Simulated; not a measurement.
How long does r²SCAN take for LaTlTe2?

The system is a crystal of composition LaTlTe2. A run at the r²SCAN level (8 atoms, 6×6×6 k mesh) finished in 60 s, on 2 threads of an Arm Neoverse V2.

Cell: 8 atoms, space group I4_1/amd, edges of 8.242 Å, angles of 132.5°, 132.5° and 69.5°, 37.34 Å³ per atom. Single points with forces, stress and bands on a path, computed with an electronic-structure code. Settings: a 6×6×6 k mesh; no spin polarisation. Each run used 2 threads of an Arm Neoverse V2.

Method  Basis        Gap (eV)  Pressure (GPa)  Largest force (eV/Å)  Wall time
PBE     PAW, 420 eV  0.92      0.2             0.017                 23 s
r²SCAN  PAW, 500 eV  1.15      0.0             0.001                 60 s

No ratio is drawn from the two times, since the runs differ in settings.

The r²SCAN run was launched with:
    dft run input.yaml --threads 2 --pin off --max-ram 3686MiB --backend cpu --events-out ev --progress --plain --runs-dir out

Each time is the wall time of a single run on a host shared with other jobs, which makes it rough. The times of the program are those of a development build of December 2026. Gaps are read on the k mesh, which can miss the band edges. The results hold for the settings shown, and need not be converged.
